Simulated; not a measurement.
# What PBE and HSE06 cost for FeGe

The system is a crystal of composition FeGe. A run at the HSE06 level (6 atoms, 4×4×4 k mesh) finished in 3.2 min, on one NVIDIA H100 GPU and 2 threads of an AMD EPYC 7R13 (Zen 3).

Cell: 6 atoms, space group P6/mmm, edges of 4.998, 4.998 and 4.116 Å, angles of 90°, 90° and 120°, 14.84 Å³ per atom. Single points with forces, stress and bands on a path, computed with an electronic-structure code. Settings: spin-polarised.
- LDA (all-electron LAPW; 6×6×7 mesh): 2.0 min on 4 threads of an Intel Xeon at 2.5 GHz (Skylake/Cascade Lake); no gap, pressure −14.7 GPa, net moment 4.06 μB
- PBEsol (all-electron LAPW; 6×6×7 mesh): 2.1 min on 4 threads of an Intel Xeon at 2.5 GHz (Skylake/Cascade Lake); no gap, pressure −10.2 GPa, net moment 4.27 μB
- r²SCAN (plane waves to 500 eV with PAW; 6×6×7 mesh): 2.0 min on 2 threads of an Intel Xeon at 2.5 GHz (Skylake/Cascade Lake); no gap, pressure −0.8 GPa, net moment 6.61 μB
- HSE06 (plane waves to 420 eV with PAW; 4×4×4 mesh): 3.2 min on one NVIDIA H100 GPU and 2 threads of an AMD EPYC 7R13 (Zen 3); no gap, pressure 4.4 GPa, net moment 7.54 μB

No ratio to LDA is drawn for r²SCAN or HSE06, since the runs differ in hardware and settings.

The starting cell is the same as above. Relaxations of cell and atoms, run with an electronic-structure code. Further output: populations. Settings: a 12×12×10 k mesh; spin-polarised.
- PBE (plane waves to 420 eV with PAW): 18 min on 1 thread of an Intel Xeon at 2.5 GHz (Skylake/Cascade Lake); relaxed volume 14.39 Å³/atom, no gap, net moment 4.14 μB
- r²SCAN (plane waves to 500 eV with PAW): 8.4 min on 2 threads of an Arm Neoverse V1; relaxed volume 14.77 Å³/atom, no gap, net moment 6.63 μB

No ratio is drawn from the two times, since the runs differ in hardware and settings.

The r²SCAN (relaxation) run was launched with `dft run input.yaml --threads 2 --pin off --max-ram 5120MiB --backend cpu --events-out ev --progress --plain --runs-dir out`.

Times are wall-clock times, each measured once on a host shared with other jobs, which makes it rough. Other jobs may have used the GPU too. The times of the program are those of a development build of December 2026. With spin, its times can include a search for a lower state. Some runs may not have reached the lowest state. Results belong to these settings; their convergence is not shown here.
